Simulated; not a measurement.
# How long does r²SCAN take for CoNi3Al4?

The system is a crystal of composition CoNi3Al4. A run at the r²SCAN level (8 atoms, 8×8×14 k mesh) needed 14 min, on 1 thread of an Arm Neoverse V1.

Cell: 8 atoms, space group P4/mmm, edges of 5.756, 5.756 and 2.901 Å, angles of 90°, 12.02 Å³ per atom. Single points with forces, stress, bands on a path, DOS, Bader charges and populations, computed with an electronic-structure code. Settings: an 8×8×14 k mesh; spin-polarised. Each one ran with 1 thread of an Arm Neoverse V1.
- PBE (plane waves to 420 eV with PAW; started from an earlier run): 4.9 min; no gap, pressure 0.0 GPa, largest force 0.000 eV/Å, net moment 0.79 μB
- r²SCAN (plane waves to 500 eV with PAW; also fields on a grid): 14 min; no gap, pressure −4.4 GPa, largest force 0.012 eV/Å, net moment 1.23 μB

No cost ratio is given, since the runs differ in settings.

The r²SCAN run was launched with `dft run input.yaml --threads 1 --pin off --max-ram 2560MiB --backend cpu --events-out ev --progress --plain --runs-dir out`.

Each time is the wall time of a single run on a shared host, where other jobs can slow it. The times of the program are those of a development build of December 2026. With spin, its times can include a search for a lower state. Some runs may not have reached the lowest state. The results hold for the settings shown, and need not be converged.
